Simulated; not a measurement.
How long does CCSD(T) take for CH6SSn?

CH6SSn has 9 atoms, and is taken here as neutral and with spin multiplicity 1. A run at the CCSD(T)/def2-TZVPP level (207 basis functions) took 85 s, on 4 threads of an Intel Xeon at 2.5 GHz. Every run below took under five minutes.

Neighbour distances include: Sn–S 2.41 Å, Sn–C 2.14 Å, Sn–H 1.71 Å, S–H 1.34 Å. The geometry need not be a minimum. Single points, computed with an electronic-structure code. Settings: core potential. Each run used 4 threads of an Intel Xeon at 2.5 GHz.

Method     Basis                       Energy (hartree)  Correlation energy (hartree)  HOMO–LUMO gap (eV)  Wall time  Notes
BLYP-D4    def2-TZVPP (207 functions)  −654.17054        –                             –                   4.3 s
PBE-D4     def2-TZVPP (207 functions)  −654.01317        –                             –                   3.5 s
B97M-V     def2-TZVPP (207 functions)  −654.15386        –                             –                   8.0 s
r²SCAN-D4  def2-TZVPP (207 functions)  −654.27635        –                             –                   6.5 s
B3LYP-D4   def2-TZVPP (207 functions)  −654.35795        –                             –                   3.5 s
PBE0-D4    def2-TZVPP (207 functions)  −654.06789        –                             6.85                4.1 s
ωB97M-V    def2-TZVPP (207 functions)  −654.14061        –                             –                   9.1 s
PBE-QIDH   def2-TZVPP (207 functions)  −653.77745        –                             –                   7.5 s      10 frozen orbitals
MP2        def2-QZVPP (389 functions)  −653.23777        −0.93654                      –                   25 s       10 frozen orbitals
RPA@PBE    def2-TZVPP (207 functions)  −653.36360        −1.12195                      –                   7.0 s      10 frozen orbitals
CCSD(T)    def2-TZVPP (207 functions)  −653.04463        −0.75884                      –                   85 s       10 frozen orbitals

With matching settings and hardware, PBE-QIDH/def2-TZVPP took about 2.2 times as long as PBE-D4/def2-TZVPP, RPA@PBE/def2-TZVPP about 2.0 times and CCSD(T)/def2-TZVPP about 24 times. No ratio to PBE-D4/def2-TZVPP is drawn for MP2/def2-QZVPP, since the runs differ in settings.

The CCSD(T)/def2-TZVPP run was launched with:
    dft run in.yaml --threads 4 --pin off --events-out ev --progress --plain --max-ram 9574MiB

Times are wall-clock times, each measured once on a host shared with other jobs, which makes it rough. The times of the program are those of a development build of December 2026. Unless noted, its times include a search for a lower state from other starts. The results hold for the settings shown, and need not be converged.
